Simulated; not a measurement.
C3H4BFO at 2 levels of theory: results, times and hardware

C3H4BFO has 10 atoms, and is taken here with a charge of +1 and with spin multiplicity 2. A run at the BHLYP/STO-3G level (34 basis functions) took 1.0 s, on 4 threads of an Intel Xeon Platinum 8488C (Sapphire Rapids).

Neighbour distances include: B–F 1.33 Å, C–O 1.33 to 1.44 Å, C–C 1.35 Å, B–C 1.51 to 1.58 Å. Single point with forces, computed with an electronic-structure code. Settings: def2-mTZVPP (144 functions); unrestricted; no search from other starts. revPBE-D4 took 1.0 s on 4 threads of an Intel Xeon Platinum 8488C (Sapphire Rapids). Result: energy −316.38311 hartree.

Another geometry was used too. Neighbour distances include: B–F 1.30 Å, C–O 1.38 to 1.47 Å, C–C 1.25 Å, B–C 1.54 to 1.57 Å. The geometry need not be a minimum. Single point, run with an electronic-structure code. Settings: STO-3G (34 functions); unrestricted; no search from other starts. BHLYP took 1.0 s on 4 threads of an Intel Xeon Platinum 8488C (Sapphire Rapids). Result: energy −312.07313 hartree.

The BHLYP/STO-3G run was launched with:
    dft run in.yaml --threads 4 --pin off --events-out ev --progress --plain --max-ram 10444MiB

Each time is the wall time of a single run on a host shared with other jobs, which makes it rough. The times of the program are those of a development build of December 2026. The results hold for the settings shown, and need not be converged.
